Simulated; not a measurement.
Cs8Pb8I9Br15: results and run times by method

The system is a periodic cell of composition Cs8Pb8I9Br15. A run at the HSE06 level (40 atoms, 1×1×1 shifted k mesh) needed 31 s, on one NVIDIA GB300 GPU and 8 threads of an Arm Neoverse V2.

Cell: 40 atoms, space group P1, edges of 11.906 Å, angles of 90°, 42.19 Å³ per atom. Single point with forces, populations and analysis of states, run with an electronic-structure code. Settings: plane waves to 420 eV with PAW; a 1×1×1 shifted k mesh; no spin polarisation; symmetry off. HSE06 took 31 s on one NVIDIA GB300 GPU and 8 threads of an Arm Neoverse V2. Result: gap 3.66 eV, largest force 0.063 eV/Å.

Starting cell: 40 atoms, space group P1, edges of 12.047 Å, angles of 90°, 43.71 Å³ per atom. Relaxation of the atoms and part of the cell, run with an electronic-structure code. Further output: populations. Settings: plane waves to 420 eV with PAW; a 1×1×1 shifted k mesh; no spin polarisation; symmetry off. PBEsol took 39 s on one NVIDIA GB300 GPU and 8 threads of an Arm Neoverse V2. Result: relaxed volume 42.19 Å³/atom, gap 2.86 eV.

The HSE06 run was launched with:
    dft run in.yaml --threads 8 --pin off --max-ram 118750MiB --runs-dir r --events-out ev --progress --plain --backend cuda --devices 0,

Times are wall-clock times, each measured once on a host shared with other jobs, which makes it rough. Other jobs may have used the GPU too. The times of the program are those of a development build of December 2026. Gaps are read on the k mesh, which can miss the band edges. The results hold for the settings shown, and need not be converged.
